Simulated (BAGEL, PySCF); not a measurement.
# Timings for MgNH3O: HF and MP2

MgNH3O (SMILES [NH2][Mg][OH]) has 6 atoms, and is taken here as neutral and with spin multiplicity 3, which need not be its ground state. A run at the MP2/pcseg-2 level (121 basis functions) needed 8.7 s in PySCF, on 1 thread of an Arm Neoverse V2. Every run below took under ten seconds.

Neighbour distances: Mg–O 1.77 Å, Mg–N 1.88 Å, O–H 0.95 Å, N–H 1.01 Å. Single point, run with PySCF 2.14.0. Settings: pcseg-2 (121 functions); unrestricted. MP2 (3 frozen orbitals) took 8.7 s on 1 thread of an Arm Neoverse V2. Result: energy −331.13745 hartree, correlation energy −0.47429 hartree.

The geometry is the same as above. Single point, computed with BAGEL 1.2.2. Settings: def2-SVPD (88 functions); restricted open-shell; density fitting with qzvpp-jkfit. HF took 1.5 s on 1 thread of an Arm Neoverse V1. Result: energy −330.44540 hartree, dipole 4.32 D.

The MP2/pcseg-2 run was launched with `OMP_NUM_THREADS=1 python calc.py`.

Each time is the wall time of a single run on a shared host, where other jobs can slow it. Results belong to these settings; their convergence is not shown here.
